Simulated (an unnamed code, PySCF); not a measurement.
The cost of calculations on LiN2

LiN2 has 3 atoms, and is taken here with a charge of +1 and with spin multiplicity 1. A run at the CCSD(T)/def2-QZVPPD level (161 basis functions) needed 4.6 s in the unnamed code, on 2 threads of an Arm Neoverse V2.

Neighbour distances: N–N 1.09 Å, Li–N 2.05 Å. Single points, computed with the unnamed code. Hardware for each run: 2 threads of an Arm Neoverse V2.

Method     Basis                        Energy (hartree)  Correlation energy (hartree)  HOMO–LUMO gap (eV)  Wall time  Notes
PBE-D4     def2-TZVPPD (96 functions)   −116.73138        –                             –                   0.50 s
revPBE-D4  def2-TZVPPD (96 functions)   −116.85222        –                             –                   0.50 s
B97M-V     def2-TZVPPD (96 functions)   −116.88567        –                             –                   1.6 s
r²SCAN-D4  def2-TZVPPD (96 functions)   −116.81342        –                             –                   1.1 s
HF         STO-3G (15 functions)        −114.67955        –                             –                   0.05 s
B3LYP-D4   def2-TZVPPD (96 functions)   −116.88277        –                             –                   0.60 s
PBE0-D4    def2-TZVPPD (96 functions)   −116.73110        –                             11.66               0.50 s
ωB97M-V    def2-TZVPPD (96 functions)   −116.84908        –                             –                   1.6 s
B2PLYP     def2-TZVPPD (96 functions)   −116.80248        –                             –                   1.0 s      2 frozen orbitals
CCSD(T)    def2-TZVPPD (96 functions)   −116.66942        −0.42401                      –                   0.95 s     2 frozen orbitals
CCSD(T)    def2-QZVPPD (161 functions)  −116.69642        −0.44643                      –                   4.6 s      2 frozen orbitals

With matching settings and hardware, ωB97M-V/def2-TZVPPD took about 1.1 times as long as B97M-V/def2-TZVPPD, and B2PLYP/def2-TZVPPD about 0.65 times. A ratio under one can come from fewer iterations or a quieter host. No ratio to B97M-V/def2-TZVPPD is drawn for the other higher levels, because of different settings or a very short run.

Another geometry was used too. Neighbour distances: N–N 1.10 Å, Li–N 2.05 Å. Single points, computed with PySCF 2.14.0 (with in-house routines). Settings: def2-TZVP (76 functions); density fitting. Hardware for each run: 1 thread of an Intel Xeon 6975P-C (Granite Rapids).

Method       Energy (hartree)  HOMO–LUMO gap (eV)
PBE-D3(BJ)   −116.73189        8.33
M06-L        −116.87901        8.94
HF           −116.24359        17.96
PBE0-D3(BJ)  −116.73101        11.60

No ratio to PBE-D3(BJ) is drawn for M06-L or PBE0-D3(BJ), because of different settings or a very short run.

The CCSD(T)/def2-QZVPPD run was launched with:
    dft run in.yaml --threads 2 --pin off --events-out ev --progress --plain --max-ram 5222MiB

Times are wall-clock times, each measured once on a shared host, where other jobs can slow it. The unnamed code was a development build of December 2026, and later builds may differ in speed. Unless noted, its times include a search for a lower state from other starts. Results belong to these settings; their convergence is not shown here.
